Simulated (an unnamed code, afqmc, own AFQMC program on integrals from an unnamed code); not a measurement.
# The cost of calculations on CH4Cl2GeS

CH4Cl2GeS has 9 atoms, and is taken here with a charge of +1 and with spin multiplicity 2. A run at the CCSD(T)/def2-TZVPP level (261 basis functions) finished in 27 s in the unnamed code, on one NVIDIA H100 GPU and 1 thread of an AMD EPYC 7R13 (Zen 3).

Neighbour distances include: Ge–Cl 2.14 to 2.16 Å, Ge–S 2.20 Å, C–S 1.82 Å, Ge–H 1.53 Å. The geometry need not be a minimum. Single points, run with the unnamed code. Settings: unrestricted. Hardware for each run: one NVIDIA H100 GPU and 1 thread of an AMD EPYC 7R13 (Zen 3).

| Method | Basis | Energy (hartree) | Correlation energy (hartree) | Wall time | Notes |
| --- | --- | --- | --- | --- | --- |
| PBE | def2-TZVP (214 functions) | −3435.01503 | – | 19 s |  |
| r²SCAN | def2-TZVP (214 functions) | −3435.81184 | – | 15 s |  |
| B3LYP | def2-TZVP (214 functions) | −3436.01961 | – | 14 s |  |
| PBE0 | def2-TZVP (214 functions) | −3435.17806 | – | 9.0 s |  |
| ωB97M-V | def2-TZVP (214 functions) | −3435.71755 | – | 18 s |  |
| B2PLYP | def2-TZVP (214 functions) | −3435.08351 | – | 14 s | 30 frozen orbitals |
| MP2 | def2-QZVPP (476 functions) | −3432.90261 | −0.87172 | 11 s | 30 frozen orbitals |
| CCSD(T) | def2-TZVPP (261 functions) | −3432.86048 | −0.91053 | 27 s | 30 frozen orbitals |

No ratio to PBE/def2-TZVP is drawn for the higher levels, because of different settings or searches for a lower state.

The geometry is the same as above. Single point, computed with afqmc (an in-house AFQMC program). Settings: def2-SVP (120 functions); unrestricted; 31 correlated electrons; integrals made beforehand; AFQMC/CISD (phaseless, with the CISD trial state; statistical error 0.62 millihartree). Result: energy −3431.86693 hartree.

The CCSD(T)/def2-TZVPP run was launched with `dft run in.yaml --threads 1 --pin off --events-out ev --progress --plain --max-ram 16896MiB --backend cuda --devices 0, --max-vram 18GiB`.

Each time is the wall time of a single run on a shared host, where other jobs can slow it. Other jobs may have used the GPU too. The times of the unnamed code are those of a development build of December 2026. Unless noted, its times include a search for a lower state from other starts. Results belong to these settings; their convergence is not shown here.
